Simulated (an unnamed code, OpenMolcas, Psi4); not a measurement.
# Timings for C3H6O: PBE, CCSD(T) and more

C3H6O (SMILES CC1CO1) has 10 atoms, and is taken here as neutral and with spin multiplicity 3, which need not be its ground state. A run at the CCSD(T)/def2-SVP level (86 basis functions) took 2.8 min in the unnamed code, on 1 thread of an Arm Neoverse V1.

Neighbour distances: C–O 1.42 Å, C–C 1.46 to 1.50 Å, C–H 1.09 Å. Single points, computed with the unnamed code. Settings: def2-SVP (86 functions); unrestricted. Hardware for each run: 1 thread of an Arm Neoverse V1.

| Method | Energy (hartree) | Correlation energy (hartree) | Wall time | Notes |
| --- | --- | --- | --- | --- |
| PBE | −192.43486 | – | 32 s |  |
| revPBE | −192.61980 | – | 28 s |  |
| r²SCAN | −192.55680 | – | 40 s |  |
| HF | −191.47293 | – | 11 s |  |
| B3LYP | −192.66711 | – | 41 s |  |
| PBE0 | −192.44472 | – | 34 s |  |
| ωB97M-V | −192.56238 | – | 6.1 min |  |
| B2PLYP | −192.44671 | – | 26 s | 4 frozen orbitals |
| MP2 | −192.04097 | −0.56803 | 11 s | 4 frozen orbitals |
| RPA@PBE0 | −192.31464 | −0.87490 | 64 s | 4 frozen orbitals |
| CCSD(T) | −192.11119 | −0.63825 | 2.8 min | 4 frozen orbitals |

No ratio to PBE is drawn for the higher levels, because of different settings or searches for a lower state. MP2 gives 89 % of the correlation energy of CCSD(T).

The geometry is the same as above. Single points, run with Psi4 1.11. Settings: def2-SVP (86 functions); unrestricted.

| Method | Energy (hartree) | Correlation energy (hartree) | Dipole (D) | Hardware | Notes |
| --- | --- | --- | --- | --- | --- |
| BLYP | −192.59074 | – | 0.80 | 1 thread, Intel Xeon Platinum 8259CL (Cascade Lake) | also forces |
| M06-L | −192.64196 | – | 0.76 | 1 thread, Intel Xeon Platinum 8259CL (Cascade Lake) | also forces |
| HF | −191.47293 | – | 2.24 | 1 thread, Intel Xeon 6975P-C (Granite Rapids) |  |
| PBE0 | −192.44472 | – | 1.16 | 1 thread, Intel Xeon Platinum 8259CL (Cascade Lake) | also forces |
| B2PLYP | −192.44669 | – | – | 1 thread, Intel Xeon Platinum 8488C (Sapphire Rapids) | 4 frozen orbitals; density fitting for correlation |
| MP2 | −192.04097 | −0.56803 | – | 1 thread, Intel Xeon 6975P-C (Granite Rapids) | 4 frozen orbitals |
| MP3 | −192.08100 | −0.60806 | – | 1 thread, Intel Xeon at 2.7 GHz | 4 frozen orbitals |
| CCSD | −192.09221 | −0.61928 | – | 1 thread, Intel Xeon 6975P-C (Granite Rapids) | 4 frozen orbitals |

MP2 gives 92 % of the correlation energy of CCSD.

The geometry is the same as above. Single points, run with OpenMolcas 26.06. Settings: def2-SVP (86 functions); unrestricted. Hardware for each run: 1 thread of an Arm Neoverse V2.

| Method | Energy (hartree) | Dipole (D) |
| --- | --- | --- |
| PBE | −192.43486 | 0.49 |
| r²SCAN | −192.55680 | 0.92 |
| HF | −191.47293 | 2.24 |
| B3LYP | −192.66711 | 0.86 |

The CCSD(T) run was launched with `dft run run.yaml --threads 1 --pin off --max-ram 3480MiB --events-out events.jsonl --progress --plain --runs-dir runs`.

Times are wall-clock times, each measured once on a shared host, where other jobs can slow it. The times of the unnamed code are those of a development build of December 2026. Unless noted, its times include a search for a lower state from other starts. Results belong to these settings; their convergence is not shown here.
